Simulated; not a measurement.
# The cost of calculations on CH6BFSSi

CH6BFSSi (SMILES FC[SiH2]BS) has 11 atoms, and is taken here as neutral and with spin multiplicity 1. A run at the CCSD(T)/def2-TZVPP level (261 basis functions) needed 3.4 min, on 4 threads of an Arm Neoverse V1.

Neighbour distances include: B–S 1.76 Å, Si–C 1.90 Å, B–Si 2.01 Å, C–F 1.39 Å. Single points, computed with an electronic-structure code. Each run used 4 threads of an Arm Neoverse V1.

| Method | Basis | Energy (hartree) | Correlation energy (hartree) | HOMO–LUMO gap (eV) | Dipole (D) | Wall time | Notes |
| --- | --- | --- | --- | --- | --- | --- | --- |
| PBE-D4 | def2-TZVPP (261 functions) | −853.67206 | – | 3.96 | 2.83 | 3.1 s | also forces |
| r²SCAN-D4 | def2-TZVPP (261 functions) | −854.04568 | – | 4.50 | 2.88 | 6.5 s | also forces |
| PBE0-D4 | def2-TZVPP (261 functions) | −853.74635 | – | 6.26 | – | 4.3 s |  |
| ωB97M-V | def2-TZVPP (261 functions) | −854.07036 | – | 10.44 | 2.96 | 16 s | also forces |
| ωB97X-V | def2-TZVPP (261 functions) | −854.02720 | – | 10.80 | – | 11 s |  |
| B2PLYP | def2-TZVPP (261 functions) | −853.81343 | – | – | – | 7.5 s | 13 frozen orbitals |
| MP2 | def2-QZVPP (491 functions) | −852.95406 | −0.88697 | – | – | 39 s | 13 frozen orbitals |
| CCSD(T) | def2-TZVPP (261 functions) | −852.95325 | −0.91347 | – | – | 3.4 min | 13 frozen orbitals |

On like hardware and at like settings, r²SCAN-D4/def2-TZVPP took about 2.1 times as long as PBE-D4/def2-TZVPP, and ωB97M-V/def2-TZVPP about 5.0 times. No ratio to PBE-D4/def2-TZVPP is drawn for the other higher levels, since the runs differ in settings.

The CCSD(T)/def2-TZVPP run was launched with `dft run in.yaml --threads 4 --pin off --events-out ev --progress --plain --max-ram 10444MiB`.

Times are wall-clock times, each measured once on a host shared with other jobs, which makes it rough. The times of the program are those of a development build of December 2026. Unless noted, its times include a search for a lower state from other starts. The results hold for the settings shown, and need not be converged.
